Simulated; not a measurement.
What PBE and r²SCAN cost for RbBaSiHO4

The system is a crystal of composition RbBaSiHO4. A run at the r²SCAN level (16 atoms, 4×3×4 k mesh) finished in 54 s, on 1 thread of an Intel Xeon 6975P-C (Granite Rapids). Every run below took under a minute.

Cell: 16 atoms, space group P2_1, edges of 5.980, 8.248 and 6.053 Å, angles of 90°, 118.1° and 90°, 16.46 Å³ per atom. Single points with forces, stress, populations and field gradients, computed with an electronic-structure code. Settings: a 4×3×4 k mesh; no spin polarisation. Each one ran with 1 thread of an Intel Xeon 6975P-C (Granite Rapids).

Method  Basis        Gap (eV)  Pressure (GPa)  Largest force (eV/Å)  Wall time
PBE     PAW, 420 eV  3.91      −0.6            0.114                 24 s
r²SCAN  PAW, 500 eV  4.39      −3.4            0.512                 54 s

No cost ratio is given, since the runs differ in settings.

The r²SCAN run was launched with:
    dft run input.yaml --threads 1 --pin off --max-ram 3072MiB --backend cpu --events-out ev --progress --plain --runs-dir out

Times are wall-clock times, each measured once on a shared host, where other jobs can slow it. The program was a development build of December 2026, and later builds may differ in speed. Gaps are read on the k mesh, which can miss the band edges. Results belong to these settings; their convergence is not shown here.
